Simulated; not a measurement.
# What PBE and HSE06 cost for CaO

The system is a periodic cell of composition CaO. A run at the HSE06 level (64 atoms, 1×1×1 shifted k mesh) needed 5.9 min, on 7 threads of an Arm Neoverse V2. Every run below took under ten minutes.

Cell: 64 atoms, space group P1, edges of 9.535 Å, angles of 90°, 13.55 Å³ per atom. Single points with forces, populations and analysis of states, computed with an electronic-structure code. Settings: plane waves to 420 eV with PAW; a 1×1×1 shifted k mesh; no spin polarisation; symmetry off. Each one ran with 7 threads of an Arm Neoverse V2.
- PBE: 30 s; gap 4.11 eV, largest force 1.679 eV/Å
- HSE06: 5.9 min; gap 5.79 eV, largest force 1.733 eV/Å

No ratio is drawn from the two times, because of possibly different loads on the hosts. From PBE to HSE06 the gap goes from 4.11 to 5.79 eV. The forces show that the atoms are well away from equilibrium.

Each time is the wall time of a single run on a shared host, where other jobs can slow it. The program was a development build of December 2026, and later builds may differ in speed. Gaps are read on the k mesh, which can miss the band edges. Results belong to these settings; their convergence is not shown here.
